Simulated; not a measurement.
# What PBE and PBE0 cost for AsTe3

AsTe3 has 4 atoms, and is taken here with a charge of −1 and with spin multiplicity 3, which need not be its ground state. A run at the PBE0-D4/def2-TZVPD level (231 basis functions) needed 27 s, on 4 threads of an Intel Xeon Platinum 8259CL (Cascade Lake). Every run below took under a minute.

Neighbour distances: Te–Te 2.73 Å, As–Te 2.51 to 2.72 Å. Single points, computed with an electronic-structure code. Settings: def2-TZVPD (231 functions); unrestricted; no search from other starts; core potential. Hardware for each run: 4 threads of an Intel Xeon Platinum 8259CL (Cascade Lake).

| Method | Energy (hartree) | Wall time | Notes |
| --- | --- | --- | --- |
| PBE-D4 | −3039.76263 | 6.5 s | started from an earlier run |
| r²SCAN-D4 | −3040.40541 | 12 s | started from an earlier run |
| PBE0-D4 | −3039.86380 | 27 s |  |

No ratio to PBE-D4 is drawn for r²SCAN-D4 or PBE0-D4, because of different settings or a start from an earlier run. The highest filled level lies above zero in at least one run, where the extra charge is then held only by the finite basis.

The PBE0-D4 run was launched with `dft run in.yaml --threads 4 --pin off --events-out ev --progress --plain --max-ram 4787MiB`.

Each time is the wall time of a single run on a shared host, where other jobs can slow it. The program was a development build of December 2026, and later builds may differ in speed. Results belong to these settings; their convergence is not shown here.
